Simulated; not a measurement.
How long does r²SCAN take for CH7AlSi2?

CH7AlSi2 (SMILES C[SiH]=[Si+][AlH3-]) has 11 atoms, and is taken here as neutral and with spin multiplicity 1. A run at the r²SCAN-D4/def2-SVP level (103 basis functions) finished in 1.1 s, on 2 threads of an Intel Xeon 6975P-C (Granite Rapids). Every run below took under ten seconds.

Neighbour distances include: Si–Si 2.22 Å, Al–Si 2.48 Å, Si–C 1.91 Å, Si–H 1.48 Å. Single points, run with an electronic-structure code. Each one ran with 2 threads of an Intel Xeon 6975P-C (Granite Rapids).

Method     Basis                     Energy (hartree)  HOMO–LUMO gap (eV)  Wall time  Notes
r²SCAN-D4  def2-SVP (103 functions)  −863.20873        1.03                1.1 s      no search from other starts
HF         STO-3G (39 functions)     −851.50947        –                   0.16 s

No ratio is drawn from the two times, since the runs differ in settings.

The r²SCAN-D4/def2-SVP run was launched with:
    dft run input.yaml --threads 2 --pin off --max-ram 4350MiB --events-out events.jsonl --progress --plain --runs-dir runs

Each time is the wall time of a single run on a host shared with other jobs, which makes it rough. The times of the program are those of a development build of December 2026. Unless noted, its times include a search for a lower state from other starts. The results hold for the settings shown, and need not be converged.
